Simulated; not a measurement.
CoN3H6 at 3 levels of theory: results, times and hardware

CoN3H6 has 10 atoms, and is taken here with a charge of −1 and with spin multiplicity 4, which need not be its ground state. A run at the PBE0-D4/def2-TZVPD level (213 basis functions) finished in 28 s, on 4 threads of an Intel Xeon 6975P-C (Granite Rapids). Every run below took under a minute.

Neighbour distances: Co–N 1.82 Å, N–H 1.02 Å. Single points, run with an electronic-structure code. Settings: def2-TZVPD (213 functions); unrestricted; no search from other starts. Each run used 4 threads of an Intel Xeon 6975P-C (Granite Rapids).

Method     Energy (hartree)  Wall time  Notes
PBE-D4     −1550.33281       7.5 s      started from an earlier run
r²SCAN-D4  −1550.65506       26 s       started from an earlier run
PBE0-D4    −1550.33042       28 s

No ratio to PBE-D4 is drawn for r²SCAN-D4 or PBE0-D4, because of different settings or a start from an earlier run. The highest filled level lies above zero in at least one run, where the extra charge is then held only by the finite basis.

The PBE0-D4 run was launched with:
    dft run in.yaml --threads 4 --pin off --events-out ev --progress --plain --max-ram 4787MiB

Each time is the wall time of a single run on a host shared with other jobs, which makes it rough. The times of the program are those of a development build of December 2026. Results belong to these settings; their convergence is not shown here.
